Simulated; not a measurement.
# How long does r²SCAN take for CH2AlBSb?

CH2AlBSb (SMILES [AlH2][B]=[C]=[Sb]) has 6 atoms, and is taken here as neutral and with spin multiplicity 2. A run at the r²SCAN-D4/def2-SVP level (82 basis functions) finished in 14 s, on 1 thread of an AMD EPYC (Zen 3). Every run below took under a minute.

Neighbour distances: C–Sb 1.97 Å, Al–B 2.02 Å, B–C 1.37 Å, Al–H 1.58 Å. Single points, run with an electronic-structure code. Settings: unrestricted. Hardware for each run: 1 thread of an AMD EPYC (Zen 3).
- r²SCAN-D4 (def2-SVP, 82 functions; no search from other starts; core potential): 14 s; energy −546.60868 hartree
- HF (STO-3G, 48 functions): 25 s; energy −6553.20961 hartree

No cost ratio is given, since the runs differ in settings. ⟨S²⟩ of the unrestricted determinant reaches 1.81, against 0.75 for a pure spin state.

The r²SCAN-D4/def2-SVP run was launched with `dft run input.yaml --threads 1 --pin off --max-ram 2610MiB --events-out events.jsonl --progress --plain --runs-dir runs`.

Times are wall-clock times, each measured once on a host shared with other jobs, which makes it rough. The program was a development build of December 2026, and later builds may differ in speed. Unless noted, its times include a search for a lower state from other starts. The results hold for the settings shown, and need not be converged.
